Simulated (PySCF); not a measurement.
# How long does PBE0 take for CH2F3O3S?

CH2F3O3S (SMILES O=S(=O)([OH2+])C(F)(F)F) has 10 atoms, and is taken here with a charge of +1 and with spin multiplicity 1. A TDDFT calculation at the PBE0/def2-SVPD level (201 basis functions) finished in 48 s in PySCF, on 1 thread of an Arm Neoverse N1. Every run below took under a minute.

Neighbour distances: S–O 1.43 to 2.05 Å, C–S 1.95 Å, C–F 1.29 Å, O–H 0.98 Å. TDDFT calculation with polarisability, computed with PySCF 2.14.0 (with in-house routines). Settings: def2-SVPD (201 functions); density fitting. PBE0 (6 singlets) took 48 s on 1 thread of an Arm Neoverse N1. Result: lowest singlet excitation 5.61 eV, HOMO–LUMO gap 7.37 eV.

The geometry is the same as above. Single point, computed with PySCF 2.14.0 (with in-house routines). Settings: def2-TZVP (266 functions); density fitting; continuum solvent, toluene. ωB97X-D3(BJ) took 29 s on 1 thread of an Arm Neoverse N1. Result: energy −962.72402 hartree, HOMO–LUMO gap 12.27 eV.

Times are wall-clock times, each measured once on a host shared with other jobs, which makes it rough. Results belong to these settings; their convergence is not shown here.
